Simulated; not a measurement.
# Timings for C13H12IO: PBE, RPA@HF and more

C13H12IO (SMILES COc1ccc([I+]c2ccccc2)cc1) has 27 atoms, and is taken here with a charge of +1 and with spin multiplicity 1. A run at the RPA@HF/def2-SVP level (282 basis functions) took 49 s, on 6 threads of an Intel Xeon Platinum 8488C (Sapphire Rapids). Every run below took under a minute.

Neighbour distances: C–I 2.12 to 2.15 Å, C–O 1.34 to 1.43 Å, C–C 1.39 to 1.42 Å, C–H 1.10 to 1.11 Å. Single points, run with an electronic-structure code. Settings: no search from other starts. Each run used 6 threads of an Intel Xeon Platinum 8488C (Sapphire Rapids).
- PBE-D4 (def2-TZVP, 556 functions; core potential; started from an earlier run; also forces): 8.5 s; energy −874.73805 hartree, HOMO–LUMO gap 2.75 eV
- r²SCAN-D4 (def2-TZVP, 556 functions; core potential; started from an earlier run): 10 s; energy −875.23920 hartree, HOMO–LUMO gap 3.06 eV
- HF (STO-3G, 109 functions): 1.1 s; energy −7417.53407 hartree, HOMO–LUMO gap 11.97 eV
- PBE0-D4 (def2-TZVP, 556 functions; core potential; started from an earlier run; also forces): 27 s; energy −874.79490 hartree, HOMO–LUMO gap 4.57 eV
- MP2 (def2-SVP, 282 functions; 18 frozen orbitals; core potential; started from an earlier run): 7.5 s; energy −872.05333 hartree, correlation energy −2.00384 hartree

No ratio to PBE-D4/def2-TZVP is drawn for r²SCAN-D4/def2-TZVP, PBE0-D4/def2-TZVP or MP2/def2-SVP, because of different settings or a start from an earlier run.

Another geometry was used too. Neighbour distances: C–I 1.92 to 2.24 Å, C–O 1.29 to 1.44 Å, C–C 1.27 to 1.88 Å, C–H 0.80 to 1.31 Å. No bond of normal length joins C13H11IO and H, which come within 1.41 Å. The geometry need not be a minimum. Single point, computed with an electronic-structure code. Settings: def2-SVP (282 functions); unrestricted; core potential. RPA@HF (18 frozen orbitals) took 49 s on 6 threads of an Intel Xeon Platinum 8488C (Sapphire Rapids). Result: energy −871.22248 hartree, correlation energy −2.13362 hartree.

⟨S²⟩ of the unrestricted determinant reaches 2.60, against 0.00 for a pure spin state.

The RPA@HF/def2-SVP run was launched with `dft run in.yaml --threads 6 --pin off --events-out ev --progress --plain --max-ram 7833MiB`.

Each time is the wall time of a single run on a host shared with other jobs, which makes it rough. The times of the program are those of a development build of December 2026. Unless noted, its times include a search for a lower state from other starts. The results hold for the settings shown, and need not be converged.
